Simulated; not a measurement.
# Timings for LaSi11N15: PBE and r²SCANh

The system is a supercell of composition LaSi11N15 with a charge of +1 per cell. A run at the r²SCANh level (27 atoms, 1×1×1 shifted k mesh) took 43 s, on 8 threads of an Arm Neoverse V1. Every run below took under a minute.

Cell: 27 atoms, edges of 7.663, 7.663 and 5.852 Å, angles of 90°, 90° and 120°, 11.02 Å³ per atom. Single points with forces, computed with an electronic-structure code. Settings: a 1×1×1 shifted k mesh; spin-polarised; total moment held. Each run used 8 threads of an Arm Neoverse V1.

| Method | Basis | Gap (eV) | Largest force (eV/Å) | Net moment (μB) | Wall time |
| --- | --- | --- | --- | --- | --- |
| PBE | PAW (an earlier set), 420 eV | 0.29 | 17.188 | 1.00 | 3.9 s |
| r²SCANh | PAW (an earlier set), 500 eV | 1.11 | 17.355 | 1.00 | 43 s |

No ratio is drawn from the two times, since the runs differ in settings. At one k point in this cell, the results of r²SCANh may be off. The forces show that the atoms are well away from equilibrium.

The r²SCANh run was launched with `dft run input.yaml --threads 8 --pin off --max-ram 18841MiB --backend cpu --events-out ev --progress --plain --runs-dir out`.

Times are wall-clock times, each measured once on a host shared with other jobs, which makes it rough. The times of the program are those of a development build of December 2026. With spin, its times can include a search for a lower state. Gaps lie between the cell's highest filled and lowest empty level on the k mesh. The 1×1×1 mesh is coarse, and a denser one would cost more. Results belong to these settings; their convergence is not shown here.
